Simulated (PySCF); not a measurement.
C4H4NO2 at 2 levels of theory: results, times and hardware

C4H4NO2 has 11 atoms, and is taken here with a charge of −1 and with spin multiplicity 1. A TDDFT calculation at the PBE0/def2-SVPD level (178 basis functions) finished in 24 s in PySCF, on 1 thread of an Arm Neoverse V2. Every run below took under a minute.

Neighbour distances: C–O 1.23 to 1.42 Å, C–N 1.30 to 1.43 Å, C–C 1.39 to 1.40 Å, C–H 1.08 to 1.12 Å. TDDFT calculations with polarisability, computed with PySCF 2.14.0 (with in-house routines). Settings: density fitting. Each run used 1 thread of an Arm Neoverse V2.

Method  Basis                      Lowest singlet excitation (eV)  HOMO–LUMO gap (eV)  Wall time  Notes
KT2     3-21G (71 functions)       4.57                            3.64                5.6 s      3 singlets and 2 triplets; continuum solvent, dichloromethane
PBE0    def2-SVPD (178 functions)  4.20                            5.24                24 s       6 singlets and 2 triplets; also fields on a grid

No cost ratio is given, since the runs differ in settings.

Each time is the wall time of a single run on a host shared with other jobs, which makes it rough. Results belong to these settings; their convergence is not shown here.
